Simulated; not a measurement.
# Timings for Pb2Te4: PBE, PBE0 and more

Pb2Te4 has 6 atoms, and is taken here as neutral and with spin multiplicity 3, which need not be its ground state. A run at the PBE0-D4/def2-TZVP level (300 basis functions) took 62 s, on 4 threads of an Arm Neoverse V1. Every run below took under five minutes.

Neighbour distances: Pb–Te 2.91 to 3.16 Å, Te–Te 2.77 Å. Single points, computed with an electronic-structure code. Settings: def2-TZVP (300 functions); unrestricted; no search from other starts; core potential. Each run used 4 threads of an Arm Neoverse V1.
- PBE-D4 (started from an earlier run): 46 s; energy −1458.14075 hartree
- r²SCAN-D4 (started from an earlier run): 48 s; energy −1458.67286 hartree
- PBE0-D4: 62 s; energy −1458.12868 hartree

No ratio to PBE-D4 is drawn for r²SCAN-D4 or PBE0-D4, because of different settings or a start from an earlier run.

The PBE0-D4 run was launched with `dft run in.yaml --threads 4 --pin off --events-out ev --progress --plain --max-ram 8704MiB`.

Each time is the wall time of a single run on a host shared with other jobs, which makes it rough. The times of the program are those of a development build of December 2026. The results hold for the settings shown, and need not be converged.
